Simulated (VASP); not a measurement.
# How long does HSE06 take for ScPtTl2?

The system is a crystal of composition ScPtTl2. A run at the HSE06 level (8 atoms, 3×3×1 k mesh) needed 42 min in VASP, with 1 MPI rank on an Intel Xeon.

Cell: 8 atoms, space group P6_3/mmc, edges of 3.204, 3.204 and 21.179 Å, angles of 90°, 90° and 60°, 23.53 Å³ per atom. Single point with forces and stress, computed with VASP 6.6.1. Settings: plane waves to 500 eV with PAW (Pt, Sc_sv, Tl_d); an 8×8×2 k mesh; no spin polarisation. PBE took 3.1 min with 1 MPI rank on an AMD EPYC (Zen 5). Result: no gap, pressure 0.0 GPa.

Another cell: 8 atoms, space group P6_3/mmc, edges of 3.901, 3.901 and 14.873 Å, angles of 90°, 90° and 60°, 24.51 Å³ per atom. Single point with forces and stress, computed with VASP 6.6.1. Settings: plane waves to 400 eV with PAW (Pt, Sc_sv, Tl_d); a 3×3×1 k mesh; no spin polarisation. HSE06 took 42 min with 1 MPI rank on an Intel Xeon. Result: no gap, pressure 21.1 GPa, largest force 3.534 eV/Å.

The forces show that the atoms are well away from equilibrium. The time of HSE06 includes a first step with PBE, which took 52 s.

Each step of the HSE06 run was launched with `mpirun -np 1 vasp_std > vasp.out`.

Each time is the wall time of a single run on a shared host, where other jobs can slow it. The 3×3×1 mesh is coarse, and a denser one would cost more. The results hold for the settings shown, and need not be converged.
